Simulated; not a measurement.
# What PBE and CCSD(T) cost for SiNH2Cl3

SiNH2Cl3 has 7 atoms, and is taken here as neutral and with spin multiplicity 1. A run at the CCSD(T)/def2-TZVPP level (227 basis functions) finished in 1.7 min, on 4 threads of an Arm Neoverse V2.

Neighbour distances: Si–Cl 2.00 to 2.01 Å, Si–N 1.60 Å, Cl–H 1.36 Å, N–H 1.01 Å. No bond of normal length joins SiNHCl2 and HCl, which come within 1.72 Å. The geometry comes from a search for a transition state. Single points, run with an electronic-structure code. Hardware for each run: 4 threads of an Arm Neoverse V2.

| Method | Basis | Energy (hartree) | Correlation energy (hartree) | HOMO–LUMO gap (eV) | Wall time | Notes |
| --- | --- | --- | --- | --- | --- | --- |
| BLYP-D4 | def2-TZVPP (227 functions) | −1726.20347 | – | – | 2.4 s |  |
| PBE-D4 | def2-TZVPP (227 functions) | −1725.44621 | – | – | 2.1 s |  |
| B97M-V | def2-TZVPP (227 functions) | −1725.76779 | – | – | 8.5 s |  |
| r²SCAN-D4 | def2-TZVPP (227 functions) | −1726.06813 | – | – | 4.7 s |  |
| HF | STO-3G (43 functions) | −1704.22733 | – | – | 0.15 s |  |
| B3LYP-D4 | def2-TZVPP (227 functions) | −1726.28370 | – | – | 3.1 s |  |
| PBE0-D4 | def2-TZVPP (227 functions) | −1725.57695 | – | 6.36 | 3.9 s |  |
| ωB97M-V | def2-TZVPP (227 functions) | −1726.10451 | – | – | 9.0 s |  |
| PBE-QIDH | def2-TZVPP (227 functions) | −1725.22585 | – | – | 6.0 s | 21 frozen orbitals |
| MP2 | def2-QZVPP (397 functions) | −1724.23074 | −0.99775 | – | 16 s | 21 frozen orbitals |
| RPA@PBE | def2-TZVPP (227 functions) | −1724.59102 | −1.47564 | – | 4.5 s | 21 frozen orbitals |
| CCSD(T) | def2-TZVPP (227 functions) | −1724.18979 | −1.00690 | – | 1.7 min | 21 frozen orbitals |

On like hardware and at like settings, PBE-QIDH/def2-TZVPP took about 2.8 times as long as PBE-D4/def2-TZVPP, RPA@PBE/def2-TZVPP about 2.1 times and CCSD(T)/def2-TZVPP about 48 times. No ratio to PBE-D4/def2-TZVPP is drawn for MP2/def2-QZVPP, since the runs differ in settings.

The CCSD(T)/def2-TZVPP run was launched with `dft run in.yaml --threads 4 --pin off --events-out ev --progress --plain --max-ram 9574MiB`.

Each time is the wall time of a single run on a host shared with other jobs, which makes it rough. The times of the program are those of a development build of December 2026. Unless noted, its times include a search for a lower state from other starts. The results hold for the settings shown, and need not be converged.
